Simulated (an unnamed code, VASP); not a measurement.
# Ga7As7 at 2 levels of theory: results, times and hardware

The system is a slab of composition Ga7As7. A run at the r²SCAN level (14 atoms, 7×5×1 k mesh) needed 38 min in VASP, with 1 MPI rank on an Intel Xeon.

Starting cell: 14 atoms, edges of 4.063, 5.745 and 27.188 Å, angles of 90°. Relaxation of the atoms, computed with the unnamed code. Further output: fields on a grid. Settings: plane waves to 420 eV with PAW; a 9×6×1 k mesh; no spin polarisation; PBE. Result: gap 0.78 eV.

Another structure of this composition: 14 atoms, edges of 4.007, 5.666 and 27.020 Å, angles of 90°. Single point with forces and stress, computed with VASP 6.6.1. Settings: plane waves to 440 eV with PAW (As, Ga_d); a 7×5×1 k mesh; no spin polarisation. r²SCAN took 38 min with 1 MPI rank on an Intel Xeon. Result: gap 1.18 eV, largest force 0.023 eV/Å.

The time of r²SCAN includes a first step with PBE, which took 9.5 min.

Each step of the r²SCAN run was launched with `mpirun -np 1 vasp_std > vasp.out`.

Each time is the wall time of a single run on a shared host, where other jobs can slow it. The unnamed code was a development build of December 2026. Gaps lie between the cell's highest filled and lowest empty level on the k mesh. Results belong to these settings; their convergence is not shown here.
